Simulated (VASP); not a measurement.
How long does r²SCAN take for KV3?

The system is a crystal of composition KV3. A run at the r²SCAN-D3(BJ) level (4 atoms, 12×12×12 k mesh) took 17 min in VASP, with 1 MPI rank on an AMD EPYC (Zen 5).

Cell: 4 atoms, space group Pm-3m, edges of 4.128 Å, angles of 90°, 17.59 Å³ per atom. Single points with populations, run with VASP 6.6.1. Settings: a 12×12×12 k mesh; spin-polarised.

Method         Basis                     Gap (eV)  Pressure (GPa)  Net moment (μB)  Wall time  Hardware
PBE            PAW (K_sv, V_sv), 500 eV  none      0.2             1.27             2.7 min    1 MPI rank, Intel Xeon (Emerald Rapids)
r²SCAN-D3(BJ)  PAW (K_sv, V_sv), 550 eV  none      −2.4            1.87             17 min     1 MPI rank, AMD EPYC (Zen 5)

No ratio is drawn from the two times, since the runs differ in hardware and settings. The time of r²SCAN-D3(BJ) includes a first step with PBE, which took 3.7 min.

Each step of the r²SCAN-D3(BJ) run was launched with:
    mpirun -np 1 vasp_std > vasp.out

Times are wall-clock times, each measured once on a shared host, where other jobs can slow it. The results hold for the settings shown, and need not be converged.
